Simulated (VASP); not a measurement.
# NbPTe at 2 levels of theory: results, times and hardware

The system is a crystal of composition NbPTe. A run at the PBE0 level (6 atoms, 3×3×3 k mesh) took 63 min in VASP, with 1 MPI rank on an Intel Xeon Platinum 8259CL (Cascade Lake).

Starting cell: 6 atoms, space group Immm, edges of 5.063, 3.636 and 7.186 Å, angles of 75.3°, 110.6° and 90°, 19.87 Å³ per atom. Relaxation of cell and atoms, computed with VASP 6.6.1. Settings: plane waves to 500 eV with PAW (Nb_sv, P, Te); a 5×5×5 k mesh; no spin polarisation. PBE took 13 min with 1 MPI rank on an Intel Xeon Platinum 8559C (Emerald Rapids). Result: relaxed volume 20.12 Å³/atom, no gap.

The cell is the same as at the start above. Single point with forces and stress, run with VASP 6.6.1. Settings: plane waves to 520 eV with PAW (Nb_sv, P, Te); a 3×3×3 k mesh; no spin polarisation. PBE0 (PRECFOCK = Fast) took 63 min with 1 MPI rank on an Intel Xeon Platinum 8259CL (Cascade Lake). Result: no gap, pressure −7.3 GPa, largest force 2.608 eV/Å.

The forces show that the atoms are well away from equilibrium. The time of PBE0 includes a first step with PBE, which took 31 s.

Each step of the PBE0 run was launched with `mpirun -np 1 vasp_std > vasp.out`.

Times are wall-clock times, each measured once on a host shared with other jobs, which makes it rough. The 3×3×3 mesh is coarse, and a denser one would cost more. Results belong to these settings; their convergence is not shown here.
